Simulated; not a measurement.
# How long does PBE0 take for C8H17CuOS?

C8H17CuOS has 28 atoms, and is taken here with a charge of +1 and with spin multiplicity 2. A run at the PBE0-D4/def2-TZVP level (463 basis functions) finished in 6.5 s, on one NVIDIA H100 GPU and 2 threads of an AMD EPYC 7R13 (Zen 3). Every run below took under ten seconds.

Neighbour distances include: Cu–S 2.16 Å, Cu–O 1.80 Å, C–S 1.86 to 1.88 Å, C–O 1.40 Å. Single points, computed with an electronic-structure code. Settings: def2-TZVP (463 functions); unrestricted; no search from other starts; density fitting. Hardware for each run: one NVIDIA H100 GPU and 2 threads of an AMD EPYC 7R13 (Zen 3).

| Method | Energy (hartree) | Wall time | Notes |
| --- | --- | --- | --- |
| BLYP-D4 | −2428.92442 | 4.3 s | started from an earlier run |
| PBE-D4 | −2428.06730 | 4.5 s | started from an earlier run |
| PBE0-D4 | −2428.13478 | 6.5 s |  |

No ratio to PBE-D4 is drawn for PBE0-D4, since the runs differ in settings.

The PBE0-D4 run was launched with `dft run in.yaml --threads 2 --pin off --events-out ev --progress --plain --max-ram 22528MiB --backend cuda --devices 0, --max-vram 18GiB`.

Times are wall-clock times, each measured once on a host shared with other jobs, which makes it rough. Other jobs may have used the GPU too. The times of the program are those of a development build of December 2026. The results hold for the settings shown, and need not be converged.
